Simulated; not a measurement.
CH7BO2Si: results and run times by method

CH7BO2Si (SMILES OCOB[SiH3]) has 12 atoms, and is taken here as neutral and with spin multiplicity 1. A run at the CCSD(T)/def2-TZVPP level (264 basis functions) finished in 2.4 min, on 4 threads of an Arm Neoverse V2. Every run below took under five minutes.

Neighbour distances include: B–Si 2.03 Å, C–O 1.38 to 1.42 Å, B–O 1.35 Å, Si–H 1.49 Å. Single points, run with an electronic-structure code. Each one ran with 4 threads of an Arm Neoverse V2.

Method     Basis                       Energy (hartree)  Correlation energy (hartree)  HOMO–LUMO gap (eV)  Dipole (D)  Wall time  Notes
BLYP-D4    def2-TZVPP (264 functions)  −507.16613        –                             4.34                –           1.9 s
revPBE-D4  def2-TZVPP (264 functions)  −507.10887        –                             4.33                –           1.8 s
B97M-V     def2-TZVPP (264 functions)  −507.10555        –                             4.80                –           8.5 s
r²SCAN-D4  def2-TZVPP (264 functions)  −507.07214        –                             4.79                2.15        4.2 s      also forces
HSE06-D4   def2-TZVPP (264 functions)  −506.83330        –                             5.72                –           2.7 s
LC-ωPBE    def2-TZVPP (264 functions)  −506.99270        –                             11.49               –           2.3 s
PBE0-D4    def2-TZVPP (264 functions)  −506.85175        –                             6.50                –           2.6 s
B2PLYP     def2-TZVPP (264 functions)  −506.93137        –                             –                   –           4.6 s      9 frozen orbitals
MP2        def2-QZVPP (508 functions)  −506.35945        −0.93889                      –                   –           20 s       9 frozen orbitals
RPA@PBE    def2-TZVPP (264 functions)  −506.79630        −1.45977                      –                   –           4.5 s      9 frozen orbitals
CCSD(T)    def2-TZVPP (264 functions)  −506.35649        −0.95505                      –                   –           2.4 min    9 frozen orbitals

On like hardware and at like settings, B2PLYP/def2-TZVPP took about 2.4 times as long as BLYP-D4/def2-TZVPP, RPA@PBE/def2-TZVPP about 2.3 times and CCSD(T)/def2-TZVPP about 76 times. No ratio to BLYP-D4/def2-TZVPP is drawn for r²SCAN-D4/def2-TZVPP or MP2/def2-QZVPP, since the runs differ in settings.

The CCSD(T)/def2-TZVPP run was launched with:
    dft run in.yaml --threads 4 --pin off --events-out ev --progress --plain --max-ram 10444MiB

Each time is the wall time of a single run on a host shared with other jobs, which makes it rough. The times of the program are those of a development build of December 2026. Unless noted, its times include a search for a lower state from other starts. The results hold for the settings shown, and need not be converged.
